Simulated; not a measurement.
# How long does BHLYP take for CH6AsGaO2?

CH6AsGaO2 (SMILES O[C](O)([GaH2])[AsH2]) has 11 atoms, and is taken here as neutral and with spin multiplicity 3, which need not be its ground state. A run at the BHLYP/cc-pVDZ level (126 basis functions) needed 11 s, on 4 threads of an Intel Xeon at 2.8 GHz. Every run below took under a minute.

Neighbour distances include: C–As 2.00 Å, Ga–C 2.01 Å, C–O 1.41 Å, As–H 1.52 to 1.53 Å. Single point, run with an electronic-structure code. Settings: cc-pVDZ (126 functions); restricted open-shell. BHLYP took 11 s on 4 threads of an Intel Xeon at 2.8 GHz. Result: energy −4352.48676 hartree.

Another geometry was used too. Neighbour distances include: C–As 1.76 Å, Ga–C 1.91 Å, C–O 1.39 to 1.55 Å, As–H 1.48 to 1.50 Å. The geometry need not be a minimum. Single point with forces, computed with an electronic-structure code. Settings: def2-mTZVP (157 functions); restricted open-shell. wPBEh took 26 s on 4 threads of an Intel Xeon at 2.8 GHz. Result: energy −4351.96925 hartree, dipole 3.18 D.

The BHLYP/cc-pVDZ run was launched with `dft run in.yaml --threads 4 --pin off --events-out ev --progress --plain --max-ram 10444MiB`.

Times are wall-clock times, each measured once on a host shared with other jobs, which makes it rough. The program was a development build of December 2026, and later builds may differ in speed. Unless noted, its times include a search for a lower state from other starts. Results belong to these settings; their convergence is not shown here.
